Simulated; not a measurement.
# The cost of calculations on C2H3NSe

C2H3NSe (SMILES NC1=C[Se]1) has 7 atoms, and is taken here as neutral and with spin multiplicity 1. A geometry optimisation at the BHLYP/def2-SVPD level (125 basis functions) finished in 38 s, on 2 threads of an Arm Neoverse N1.

Neighbour distances at the start include: C–Se 1.84 to 1.85 Å, C–N 1.39 Å, C–C 1.45 Å, N–H 1.04 to 1.09 Å. Geometry optimisations, computed with an electronic-structure code.
- PBE-D4 (def2-SVP, 89 functions): 42 s on 1 thread of an Intel Xeon at 2.5 GHz (Skylake/Cascade Lake); energy −2533.32841 hartree, dipole 3.39 D
- BHLYP (def2-SVPD, 125 functions; no search from other starts): 38 s on 2 threads of an Arm Neoverse N1; energy −2533.74979 hartree, dipole 3.38 D

No cost ratio is given, since the runs differ in hardware and settings.

The BHLYP/def2-SVPD run was launched with `dft run input.yaml --threads 2 --pin off --max-ram 3072MiB --backend cpu --events-out ev --progress --plain --runs-dir out`.

Each time is the wall time of a single run on a host shared with other jobs, which makes it rough. The program was a development build of December 2026, and later builds may differ in speed. Unless noted, its times include a search for a lower state from other starts. Results belong to these settings; their convergence is not shown here.
